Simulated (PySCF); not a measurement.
# What KT2 and B3LYP cost for C7H10BNO4

C7H10BNO4 (SMILES CC(=O)Oc1ccn(CB(O)O)c1) has 23 atoms, and is taken here as neutral and with spin multiplicity 1. A run at the B3LYP/def2-SVP level (232 basis functions) needed 25 s in PySCF, on 1 thread of an Intel Xeon at 2.6 GHz. Every run below took under five minutes.

Neighbour distances include: C–O 1.20 to 1.38 Å, C–N 1.35 to 1.44 Å, B–O 1.35 Å, C–C 1.37 to 1.51 Å. Single point, run with PySCF 2.14.0 (with in-house routines). Settings: def2-SVP (232 functions); density fitting. B3LYP took 25 s on 1 thread of an Intel Xeon at 2.6 GHz. Result: energy −652.89175 hartree, HOMO–LUMO gap 5.79 eV, dipole 4.11 D.

The geometry is the same as above. NMR calculation, computed with PySCF 2.14.0 (with in-house routines). Settings: 6-31G* (202 functions); density fitting. KT2 took 72 s on 1 thread of an Intel Xeon at 2.6 GHz. Result: mean C shielding 106.8 ppm, mean H shielding 28.63 ppm, HOMO–LUMO gap 4.19 eV.

Times are wall-clock times, each measured once on a host shared with other jobs, which makes it rough. The results hold for the settings shown, and need not be converged.
